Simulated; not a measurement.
# The cost of calculations on GdAl2Si2

The system is a crystal of composition GdAl2Si2. A run at the HSE06 level (5 atoms, 6×6×4 k mesh) took 2.4 min, on 4 threads of an AMD EPYC 7R43 (Zen 3), building on an earlier run. Every run below took under five minutes.

Starting cell: 5 atoms, space group P-3m1, edges of 4.208, 4.208 and 6.673 Å, angles of 90°, 90° and 120°, 20.47 Å³ per atom. Relaxations of cell and atoms, computed with an electronic-structure code. Further output: populations. Settings: spin-polarised.
- PBE (plane waves to 420 eV with PAW; 8×8×4 mesh): 12 s on 4 threads of an Arm Neoverse V2; relaxed volume 20.43 Å³/atom, no gap, net moment 7.05 μB
- PBEsol (plane waves to 420 eV with PAW; 9×9×6 mesh; also fields on a grid): 17 s on 8 threads of an Arm Neoverse V2; relaxed volume 19.82 Å³/atom, no gap, net moment 7.05 μB
- r²SCAN (plane waves to 500 eV with PAW; 9×9×6 mesh; also fields on a grid): 50 s on 8 threads of an Arm Neoverse V1; relaxed volume 20.26 Å³/atom, no gap, net moment 7.19 μB

No ratio to PBE is drawn for r²SCAN, since the runs differ in hardware and settings.

Another cell: 5 atoms, space group P-3m1, edges of 4.212, 4.212 and 6.659 Å, angles of 90°, 90° and 120°, 20.47 Å³ per atom. Single points with forces, stress and populations, computed with an electronic-structure code. Settings: plane waves to 420 eV with PAW. Each run used 4 threads of an AMD EPYC 7R43 (Zen 3).
- PBE+U (8×8×4 mesh; U = 6 eV on Gd; no spin polarisation): 18 s; no gap, pressure 3.1 GPa, largest force 0.065 eV/Å
- HSE06 (6×6×4 mesh; spin-polarised; started from an earlier run; also fields on a grid): 2.4 min; no gap, pressure −0.8 GPa, largest force 0.075 eV/Å, net moment 7.26 μB

No cost ratio is given, since the runs differ in settings.

The HSE06 run was launched with `dft run input.yaml --threads 4 --pin off --max-ram 8192MiB --backend cpu --events-out ev --progress --plain --runs-dir out`.

Times are wall-clock times, each measured once on a host shared with other jobs, which makes it rough. The times of the program are those of a development build of December 2026. With spin, its times can include a search for a lower state. Some runs may not have reached the lowest state. The results hold for the settings shown, and need not be converged.
